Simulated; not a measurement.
# Timings for C4H9BO2: r²SCAN, CCSD(T) and more

C4H9BO2 (SMILES BC1COC1OC) has 16 atoms, and is taken here as neutral and with spin multiplicity 1. A run at the CCSD(T)/def2-SVP level (143 basis functions) finished in 60 s, on 2 threads of an Arm Neoverse V2. Every run below took under five minutes.

Neighbour distances include: C–O 1.38 to 1.44 Å, C–C 1.53 to 1.55 Å, B–C 1.55 Å, C–H 1.10 to 1.11 Å. Single points, computed with an electronic-structure code. Each run used 2 threads of an Arm Neoverse V2.
- MP2 (def2-TZVPP, 343 functions; 7 frozen orbitals): 17 s; energy −332.41909 hartree, correlation energy −1.24012 hartree
- CCSD(T) (def2-SVP, 143 functions; 7 frozen orbitals): 60 s; energy −331.89303 hartree, correlation energy −1.09509 hartree

No cost ratio is given, since the runs differ in settings.

Another geometry was used too. Neighbour distances include: C–O 1.39 to 1.43 Å, C–C 1.54 to 1.55 Å, B–C 1.57 Å, C–H 1.09 to 1.11 Å. Single point, computed with an electronic-structure code. Settings: def2-SVP (143 functions); no search from other starts. r²SCAN-D4 took 3.0 s on 2 threads of an Arm Neoverse V2. Result: energy −332.62084 hartree, HOMO–LUMO gap 4.29 eV.

The CCSD(T)/def2-SVP run was launched with `dft run input.yaml --threads 2 --pin off --max-ram 5220MiB --events-out events.jsonl --progress --plain --runs-dir runs`.

Each time is the wall time of a single run on a shared host, where other jobs can slow it. The times of the program are those of a development build of December 2026. Unless noted, its times include a search for a lower state from other starts. The results hold for the settings shown, and need not be converged.
